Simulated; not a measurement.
C3H6SSi: results and run times by method

C3H6SSi (SMILES C=CC([SiH3])=S) has 11 atoms, and is taken here as neutral and with spin multiplicity 1. A run at the CCSD(T)/def2-TZVPP level (261 basis functions) finished in 2.1 min, on 4 threads of an Arm Neoverse V1. Every run below took under five minutes.

Neighbour distances include: C–S 1.63 Å, Si–C 1.89 Å, C–C 1.33 to 1.46 Å, Si–H 1.48 to 1.49 Å. Single points, run with an electronic-structure code. Hardware for each run: 4 threads of an Arm Neoverse V1.

Method     Basis                       Energy (hartree)  Correlation energy (hartree)  HOMO–LUMO gap (eV)  Dipole (D)  Wall time  Notes
PBE-D4     def2-TZVPP (261 functions)  −805.15068        –                             1.29                2.20        3.1 s      also forces
r²SCAN-D4  def2-TZVPP (261 functions)  −805.49746        –                             1.53                2.35        4.8 s      also forces
B3LYP-D4   def2-TZVPP (261 functions)  −805.68569        –                             2.90                2.25        5.0 s      also forces
PBE0-D4    def2-TZVPP (261 functions)  −805.22059        –                             3.29                –           3.2 s
ωB97X-V    def2-TZVPP (261 functions)  −805.47768        –                             7.72                –           8.5 s
B2PLYP     def2-TZVPP (261 functions)  −805.26739        –                             –                   –           7.5 s      13 frozen orbitals
MP2        def2-QZVPP (491 functions)  −804.42788        −0.83090                      –                   –           30 s       13 frozen orbitals
CCSD(T)    def2-TZVPP (261 functions)  −804.44224        −0.87044                      –                   –           2.1 min    13 frozen orbitals

With matching settings and hardware, r²SCAN-D4/def2-TZVPP took about 1.6 times as long as PBE-D4/def2-TZVPP, and B3LYP-D4/def2-TZVPP about 1.6 times. No ratio to PBE-D4/def2-TZVPP is drawn for the other higher levels, since the runs differ in settings.

The CCSD(T)/def2-TZVPP run was launched with:
    dft run in.yaml --threads 4 --pin off --events-out ev --progress --plain --max-ram 10444MiB

Times are wall-clock times, each measured once on a shared host, where other jobs can slow it. The times of the program are those of a development build of December 2026. Unless noted, its times include a search for a lower state from other starts. The results hold for the settings shown, and need not be converged.
